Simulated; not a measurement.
Ga64SiAs62: results and run times by method

The system is a supercell of composition Ga64SiAs62 with a charge of +2 per cell. A run at the r²SCAN level (127 atoms, 2×2×2 shifted k mesh) finished in 66 s, on one NVIDIA H100 GPU and 4 threads of an AMD EPYC 7R13 (Zen 3). Every run below took under five minutes.

Cell: 127 atoms, edges of 16.023 Å, angles of 60°, 22.90 Å³ per atom. Single points with forces, run with an electronic-structure code. Settings: spin-polarised; total moment held. Each one ran with one NVIDIA H100 GPU and 4 threads of an AMD EPYC 7R13 (Zen 3).

Method  Basis                         k mesh         Gap (eV)  Largest force (eV/Å)  Net moment (μB)  Wall time  Notes
PBE     PAW (an earlier set), 420 eV  1×1×1          0.02      0.115                 2.00             11 s       started from an earlier run
r²SCAN  PAW (an earlier set), 500 eV  2×2×2 shifted  none      0.187                 2.00             66 s

No ratio is drawn from the two times, since the runs differ in settings.

Times are wall-clock times, each measured once on a shared host, where other jobs can slow it. Other jobs may have used the GPU too. The program was a development build of December 2026, and later builds may differ in speed. With spin, its times can include a search for a lower state. Gaps lie between the cell's highest filled and lowest empty level on the k mesh. Results belong to these settings; their convergence is not shown here.
